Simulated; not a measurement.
Cu3B: results and run times by method

The system is a crystal of composition Cu3B. A run at the r²SCAN level (8 atoms, 12×12×6 k mesh) needed 2.3 min, on 1 thread of an Intel Xeon at 2.5 GHz (Skylake/Cascade Lake).

Cell: 8 atoms, space group P-31m, edges of 4.478, 4.478 and 5.076 Å, angles of 90°, 90° and 120°, 11.02 Å³ per atom. Single points with forces and stress, run with an electronic-structure code. Settings: no spin polarisation. Hardware for each run: 1 thread of an Intel Xeon at 2.5 GHz (Skylake/Cascade Lake).

Method  Basis        k mesh   Gap (eV)  Pressure (GPa)  Largest force (eV/Å)  Wall time
PBE     PAW, 420 eV  6×6×4    none      0.2             0.014                 16 s
r²SCAN  PAW, 500 eV  12×12×6  none      −4.8            0.085                 2.3 min

No ratio is drawn from the two times, since the runs differ in settings.

The r²SCAN run was launched with:
    dft run input.yaml --threads 1 --pin off --max-ram 2560MiB --backend cpu --events-out ev --progress --plain --runs-dir out

Times are wall-clock times, each measured once on a host shared with other jobs, which makes it rough. The program was a development build of December 2026, and later builds may differ in speed. The results hold for the settings shown, and need not be converged.
